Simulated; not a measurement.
# C2H10B2S at 2 levels of theory: results, times and hardware

C2H10B2S has 15 atoms, and is taken here as neutral and with spin multiplicity 3, which need not be its ground state. A run at the PBE0/def2-SVPD level (187 basis functions) finished in 47 s, on 2 threads of an AMD EPYC 7R43 (Zen 3). Every run below took under a minute.

Neighbour distances include: B–S 1.94 to 1.95 Å, B–C 1.59 Å, B–B 1.99 Å, S–H 1.35 Å. Single point, computed with an electronic-structure code. Settings: def2-SVPD (187 functions); unrestricted. PBE0 took 47 s on 2 threads of an AMD EPYC 7R43 (Zen 3). Result: energy −529.38792 hartree.

Another geometry was used too. Neighbour distances include: B–S 1.93 Å, B–C 1.60 Å, B–B 2.08 Å, S–H 1.34 Å. Single point, computed with an electronic-structure code. Settings: def2-SVP (124 functions); unrestricted; no search from other starts. r²SCAN-D4 took 17 s on 2 threads of an AMD EPYC 7R43 (Zen 3). Result: energy −529.55845 hartree.

The PBE0/def2-SVPD run was launched with `dft run input.yaml --threads 2 --pin off --max-ram 4350MiB --events-out events.jsonl --progress --plain --runs-dir runs`.

Each time is the wall time of a single run on a host shared with other jobs, which makes it rough. The times of the program are those of a development build of December 2026. Unless noted, its times include a search for a lower state from other starts. Results belong to these settings; their convergence is not shown here.
